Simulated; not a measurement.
# Lu5LaO9: results and run times by method

The system is a crystal of composition Lu5LaO9. A run at the HSE06 level (15 atoms, 4×4×2 k mesh) took 2.4 min, on one NVIDIA H100 GPU and 2 threads of an AMD EPYC 7R13 (Zen 3). Every run below took under five minutes.

Cell: 15 atoms, space group Cm, edges of 7.264, 7.264 and 8.527 Å, angles of 100.6°, 100.6° and 27.3°, 13.52 Å³ per atom. Single points with forces, stress and bands on a path, run with an electronic-structure code. Settings: no spin polarisation. Each run used one NVIDIA H100 GPU and 2 threads of an AMD EPYC 7R13 (Zen 3).

| Method | Basis | k mesh | Gap (eV) | Pressure (GPa) | Largest force (eV/Å) | Wall time | Notes |
| --- | --- | --- | --- | --- | --- | --- | --- |
| PBE | PAW, 420 eV | 8×8×4 | 3.43 | 3.8 | 0.157 | 14 s |  |
| r²SCAN | PAW, 500 eV | 8×8×4 | 3.88 | 0.0 | 0.003 | 17 s |  |
| HSE06 | PAW, 420 eV | 4×4×2 | 5.07 | 1.0 | 0.247 | 2.4 min | also fields on a grid |
| PBE0 | PAW, 420 eV | 4×4×2 | 5.82 | 1.1 | 0.239 | 2.3 min | also fields on a grid |

No ratio to PBE is drawn for r²SCAN, HSE06 or PBE0, since the runs differ in settings.

Starting cell: 15 atoms, space group Cm, edges of 7.325, 7.325 and 8.594 Å, angles of 100.8°, 100.8° and 27.3°, 13.84 Å³ per atom. Relaxation of cell and atoms, computed with an electronic-structure code. Further output: fields on a grid. Settings: plane waves to 500 eV with PAW; an 8×8×4 k mesh; no spin polarisation. r²SCAN took 73 s on one NVIDIA H100 GPU and 2 threads of an AMD EPYC 7R13 (Zen 3). Result: relaxed volume 13.52 Å³/atom, gap 3.88 eV.

Each time is the wall time of a single run on a shared host, where other jobs can slow it. Other jobs may have used the GPU too. The program was a development build of December 2026, and later builds may differ in speed. Gaps are read on the k mesh, which can miss the band edges. Results belong to these settings; their convergence is not shown here.
